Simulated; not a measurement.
Timings for FeO4: PBE, PBE0 and more

FeO4 has 5 atoms, and is taken here as neutral and with spin multiplicity 3, which need not be its ground state. A run at the PBE0-D4/def2-TZVP level (169 basis functions) needed 29 s, on 4 threads of an AMD EPYC 7571. Every run below took under five minutes.

Neighbour distances: Fe–O 1.55 Å. Single points, computed with an electronic-structure code. Settings: def2-TZVP (169 functions); unrestricted; no search from other starts. Each one ran with 4 threads of an AMD EPYC 7571.

Method     Energy (hartree)  Wall time  Notes
PBE-D4     −1564.09972       10 s       started from an earlier run
r²SCAN-D4  −1564.42984       91 s       started from an earlier run
PBE0-D4    −1563.94098       29 s

No ratio to PBE-D4 is drawn for r²SCAN-D4 or PBE0-D4, because of different settings or a start from an earlier run. ⟨S²⟩ of the unrestricted determinant reaches 2.34, against 2.00 for a pure spin state.

The PBE0-D4 run was launched with:
    dft run in.yaml --threads 4 --pin off --events-out ev --progress --plain --max-ram 3916MiB

Times are wall-clock times, each measured once on a shared host, where other jobs can slow it. The program was a development build of December 2026, and later builds may differ in speed. The results hold for the settings shown, and need not be converged.
